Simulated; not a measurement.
# What PBE and PBE0 cost for La7Al8GeO24

The system is a supercell of composition La7Al8GeO24 with a charge of +1 per cell. A run at the PBE0 level (40 atoms, 1×1×1 shifted k mesh) took 1.9 min, on 8 threads of an Arm Neoverse V2, building on an earlier run.

Cell: 40 atoms, edges of 5.395, 10.789 and 10.789 Å, angles of 60.2°, 11.16 Å³ per atom. Single points with forces, computed with an electronic-structure code. Settings: plane waves to 420 eV with PAW (an earlier set); a 1×1×1 shifted k mesh; no spin polarisation. Each one ran with 8 threads of an Arm Neoverse V2.

| Method | Gap (eV) | Largest force (eV/Å) | Wall time | Notes |
| --- | --- | --- | --- | --- |
| PBE | 0.02 | 0.588 | 5.1 s |  |
| PBE0 | 1.16 | 1.042 | 1.9 min | started from an earlier run |

No cost ratio is given, since the runs differ in settings. The gap is 1.14 eV wider with PBE0 than with PBE. At one k point in this cell, the results of PBE0 may be off. The forces show that the atoms are well away from equilibrium.

The PBE0 run was launched with `dft run input.yaml --threads 8 --pin off --max-ram 18841MiB --backend cpu --events-out ev --progress --plain --runs-dir out`.

Each time is the wall time of a single run on a host shared with other jobs, which makes it rough. The program was a development build of December 2026, and later builds may differ in speed. Gaps lie between the cell's highest filled and lowest empty level on the k mesh. The 1×1×1 mesh is coarse, and a denser one would cost more. Results belong to these settings; their convergence is not shown here.
